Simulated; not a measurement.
# The cost of calculations on LiBH2SeO2

LiBH2SeO2 has 7 atoms, and is taken here as neutral and with spin multiplicity 1. A run at the CCSD(T)/def2-SVP level (93 basis functions) needed 8.7 s, on 1 thread of an Intel Xeon Platinum 8488C (Sapphire Rapids). Every run below took under ten seconds.

Neighbour distances include: B–Se 1.92 Å, Li–Se 2.36 Å, B–O 1.36 to 1.42 Å, Li–O 1.88 Å. Single points, computed with an electronic-structure code. Hardware for each run: 1 thread of an Intel Xeon Platinum 8488C (Sapphire Rapids).
- PBE0 (def2-TZVPD, 209 functions; also forces): 9.0 s; energy −2585.36033 hartree, HOMO–LUMO gap 4.88 eV, dipole 5.42 D
- MP2 (def2-TZVPP, 188 functions; 12 frozen orbitals): 5.1 s; energy −2584.04275 hartree, correlation energy −0.88670 hartree
- CCSD(T) (def2-SVP, 93 functions; 12 frozen orbitals): 8.7 s; energy −2583.36729 hartree, correlation energy −0.72631 hartree

No ratio to PBE0/def2-TZVPD is drawn for MP2/def2-TZVPP or CCSD(T)/def2-SVP, since the runs differ in settings.

Another geometry was used too. Neighbour distances include: B–Se 1.89 Å, Li–Se 2.34 Å, B–O 1.33 to 1.43 Å, Li–O 1.87 Å. Single point, run with an electronic-structure code. Settings: def2-SVP (93 functions); no search from other starts. r²SCAN-D4 took 1.8 s on 1 thread of an Intel Xeon Platinum 8488C (Sapphire Rapids). Result: energy −2585.23467 hartree.

The CCSD(T)/def2-SVP run was launched with `dft run input.yaml --threads 1 --pin off --max-ram 2610MiB --events-out events.jsonl --progress --plain --runs-dir runs`.

Times are wall-clock times, each measured once on a host shared with other jobs, which makes it rough. The times of the program are those of a development build of December 2026. Unless noted, its times include a search for a lower state from other starts. Results belong to these settings; their convergence is not shown here.
